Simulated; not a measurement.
# What PBE and r²SCAN cost for LuScN2

The system is a crystal of composition LuScN2. A run at the r²SCAN level (8 atoms, 8×8×8 k mesh) needed 25 s, on 2 threads of an Arm Neoverse V2.

Cell: 8 atoms, space group I4_1/amd, edges of 5.654 Å, angles of 131.7°, 131.7° and 70.8°, 12.35 Å³ per atom. Single points with forces, stress and bands on a path, computed with an electronic-structure code. Settings: an 8×8×8 k mesh; no spin polarisation. Hardware for each run: 2 threads of an Arm Neoverse V2.

| Method | Basis | Gap (eV) | Pressure (GPa) | Largest force (eV/Å) | Wall time |
| --- | --- | --- | --- | --- | --- |
| PBE | PAW, 420 eV | none | 2.3 | 0.020 | 13 s |
| r²SCAN | PAW, 500 eV | 0.20 | 0.0 | 0.003 | 25 s |

No cost ratio is given, since the runs differ in settings.

The r²SCAN run was launched with `dft run input.yaml --threads 2 --pin off --max-ram 3686MiB --backend cpu --events-out ev --progress --plain --runs-dir out`.

Each time is the wall time of a single run on a shared host, where other jobs can slow it. The program was a development build of December 2026, and later builds may differ in speed. Gaps are read on the k mesh, which can miss the band edges. The results hold for the settings shown, and need not be converged.
